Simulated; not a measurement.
# How long does CCSD(T) take for B6Si2?

B6Si2 has 8 atoms, and is taken here with a charge of −1 and with spin multiplicity 2. A run at the CCSD(T)/def2-SVPD level (168 basis functions) finished in 89 s, on 4 threads of an Arm Neoverse V2, building on an earlier run.

Neighbour distances: Si–Si 2.47 Å, B–Si 1.93 to 2.30 Å, B–B 1.58 to 2.00 Å. Single points, computed with an electronic-structure code. Settings: unrestricted; no search from other starts. Each one ran with 4 threads of an Arm Neoverse V2.

| Method | Basis | Energy (hartree) | Correlation energy (hartree) | Wall time | Notes |
| --- | --- | --- | --- | --- | --- |
| PBE-D4 | def2-TZVPD (308 functions) | −727.52082 | – | 11 s | started from an earlier run; also forces |
| r²SCAN-D4 | def2-TZVPD (308 functions) | −727.88121 | – | 20 s | started from an earlier run |
| HF | STO-3G (48 functions) | −716.95274 | – | 0.40 s |  |
| PBE0-D4 | def2-TZVPD (308 functions) | −727.58546 | – | 17 s | started from an earlier run |
| r²SCANh-D4 | def2-TZVPD (308 functions) | −727.87121 | – | 27 s | started from an earlier run |
| ωB97M-V | def2-TZVPD (308 functions) | −727.90916 | – | 1.7 min | started from an earlier run |
| MP2 | def2-TZVPD (308 functions) | −726.62799 | −0.84451 | 19 s | 16 frozen orbitals; started from an earlier run |
| CCSD(T) | def2-SVPD (168 functions) | −726.23856 | −0.79923 | 89 s | 16 frozen orbitals; started from an earlier run |

No ratio to PBE-D4/def2-TZVPD is drawn for the higher levels, since the runs differ in settings. The highest filled level lies above zero in at least one run, where the extra charge is then held only by the finite basis. ⟨S²⟩ of the unrestricted determinant reaches 0.93, against 0.75 for a pure spin state.

The CCSD(T)/def2-SVPD run was launched with `dft run in.yaml --threads 4 --pin off --events-out ev --progress --plain --max-ram 4787MiB`.

Each time is the wall time of a single run on a host shared with other jobs, which makes it rough. The times of the program are those of a development build of December 2026. Results belong to these settings; their convergence is not shown here.
